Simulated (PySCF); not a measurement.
What BP86 and CAM-B3LYP cost for PbI2

PbI2 has 3 atoms, and is taken here with a charge of +2 and with spin multiplicity 1. A run at the CAM-B3LYP level (78 basis functions) needed 17 s in PySCF, on 2 threads of an Intel Xeon at 2.5 GHz (Skylake/Cascade Lake), building on an earlier run.

Neighbour distances: Pb–I 2.64 Å. Single points with forces, computed with PySCF 2.14.0. Settings: Pb def2-SVP with ECP60, I def2-SVP with ECP28 (78 functions); density fitting; started from an earlier run.

Method     Energy (hartree)  HOMO–LUMO gap (eV)  Wall time  Hardware
BP86       −787.96521        0.92                3.5 s      2 threads, Arm Neoverse V1
TPSS       −787.27585        1.07                19 s       2 threads, Intel Xeon at 2.5 GHz (Skylake/Cascade Lake)
r²SCAN     −787.86260        1.21                4.2 s      2 threads, Arm Neoverse V1
CAM-B3LYP  −787.50280        4.80                17 s       2 threads, Intel Xeon at 2.5 GHz (Skylake/Cascade Lake)

No ratio to BP86 is drawn for TPSS, r²SCAN or CAM-B3LYP, because of different hardware or a start from an earlier run.

The CAM-B3LYP run was launched with:
    OMP_NUM_THREADS=2 python run.py

Each time is the wall time of a single run on a host shared with other jobs, which makes it rough. The results hold for the settings shown, and need not be converged.
